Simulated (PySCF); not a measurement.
# C3H12HoNO3 at 2 levels of theory: results, times and hardware

C3H12HoNO3 has 20 atoms, and is taken here as neutral and with spin multiplicity 1. A run at the ωB97X level (191 basis functions) needed 20 s in PySCF, on 4 threads of an Arm Neoverse V1, building on an earlier run. Every run below took under a minute.

Neighbour distances include: Ho–O 2.06 Å, Ho–N 2.50 Å, C–O 1.37 Å, N–H 1.02 Å. Single points with forces, computed with PySCF 2.14.0. Settings: Ho lcecp-1-SVP with ECP56, O def2-SVP, C def2-SVP, H def2-SVP, N def2-SVP (191 functions); density fitting; 10 f electrons in the core, outside the multiplicity; started from an earlier run. Hardware for each run: 4 threads of an Arm Neoverse V1.
- BP86: 15 s; energy −439.57717 hartree, HOMO–LUMO gap 4.12 eV, dipole 4.80 D
- ωB97X: 20 s; energy −439.42163 hartree, HOMO–LUMO gap 10.33 eV, dipole 4.85 D

No ratio is drawn from the two times, because of a start from an earlier run.

The ωB97X run was launched with `OMP_NUM_THREADS=4 python run.py`.

Each time is the wall time of a single run on a host shared with other jobs, which makes it rough. Results belong to these settings; their convergence is not shown here.
